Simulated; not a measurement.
# How long does r²SCAN take for Cr3Ga?

The system is a crystal of composition Cr3Ga. A run at the r²SCAN level (8 atoms, 7×7×7 k mesh) took 9.3 s, on 2 threads of an Intel Xeon Platinum 8488C (Sapphire Rapids). Every run below took under five minutes.

Cell: 8 atoms, space group Pm-3n, edges of 4.652 Å, angles of 90°, 12.58 Å³ per atom. Single points with forces and stress, computed with an electronic-structure code.
- LDA (plane waves to 420 eV with PAW; 8×8×8 mesh; spin-polarised; also Bader charges, populations and fields on a grid): 91 s on 2 threads of an Arm Neoverse N1; no gap, pressure −21.5 GPa
- PBE (plane waves to 420 eV with PAW; 5×5×5 mesh; no spin polarisation; also fields on a grid): 5.1 s on 2 threads of an Intel Xeon at 2.5 GHz (Skylake/Cascade Lake); no gap, pressure −7.8 GPa
- r²SCAN (plane waves to 500 eV with PAW (an earlier set); 7×7×7 mesh; no spin polarisation): 9.3 s on 2 threads of an Intel Xeon Platinum 8488C (Sapphire Rapids); no gap, pressure −12.9 GPa

No ratio to PBE is drawn for r²SCAN, since the runs differ in hardware and settings.

The r²SCAN run was launched with `dft run input.yaml --threads 2 --pin off --max-ram 5632MiB --backend cpu --events-out ev --progress --plain --runs-dir out`.

Each time is the wall time of a single run on a shared host, where other jobs can slow it. The program was a development build of December 2026, and later builds may differ in speed. With spin, its times can include a search for a lower state. Results belong to these settings; their convergence is not shown here.
